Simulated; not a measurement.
# TiNi: results and run times by method

The system is a crystal of composition TiNi. A run at the HSE06 level (4 atoms, 4×4×4 k mesh) finished in 2.2 min, on 2 threads of an Intel Xeon Platinum 8259CL (Cascade Lake).

Cell: 4 atoms, space group P4/nmm, edges of 3.822, 3.822 and 3.636 Å, angles of 90°, 13.28 Å³ per atom. Single points with forces and stress, computed with an electronic-structure code.
- PBE (plane waves to 420 eV with PAW; 10×10×12 mesh; no spin polarisation; also analysis of states): 3.2 min on 1 thread of an Arm Neoverse N1; no gap, pressure 1.8 GPa, largest force 0.142 eV/Å
- r²SCAN (plane waves to 500 eV with PAW; 10×10×10 mesh; no spin polarisation; also Bader charges and fields on a grid): 1.8 min on 1 thread of an Arm Neoverse N1; no gap, pressure −2.1 GPa, largest force 0.091 eV/Å
- HSE06 (plane waves to 420 eV with PAW; 4×4×4 mesh; spin-polarised; also DOS): 2.2 min on 2 threads of an Intel Xeon Platinum 8259CL (Cascade Lake); no gap, pressure 1.2 GPa, largest force 0.136 eV/Å, net moment 1.28 μB
- PBE0 (plane waves to 420 eV with PAW; 4×4×4 mesh; spin-polarised; also DOS and fields on a grid): 4.4 min on 2 threads of an Intel Xeon Platinum 8259CL (Cascade Lake); no gap, pressure 0.7 GPa, largest force 0.140 eV/Å, net moment 1.19 μB

No ratio to PBE is drawn for r²SCAN, HSE06 or PBE0, since the runs differ in hardware or settings.

Starting cell: 4 atoms, space group P4/nmm, edges of 3.095, 3.095 and 5.594 Å, angles of 90°, 13.39 Å³ per atom. Relaxation of cell and atoms, run with an electronic-structure code. Further output: populations. Settings: plane waves to 500 eV with PAW; a 14×14×8 k mesh; spin-polarised. r²SCAN took 13 min on 1 thread of an Arm Neoverse V2. Result: relaxed volume 13.56 Å³/atom, no gap, net moment 1.14 μB.

The HSE06 run was launched with `dft run input.yaml --threads 2 --pin off --max-ram 5632MiB --backend cpu --events-out ev --progress --plain --runs-dir out`.

Each time is the wall time of a single run on a shared host, where other jobs can slow it. The times of the program are those of a development build of December 2026. With spin, its times can include a search for a lower state. Some runs may not have reached the lowest state. Results belong to these settings; their convergence is not shown here.
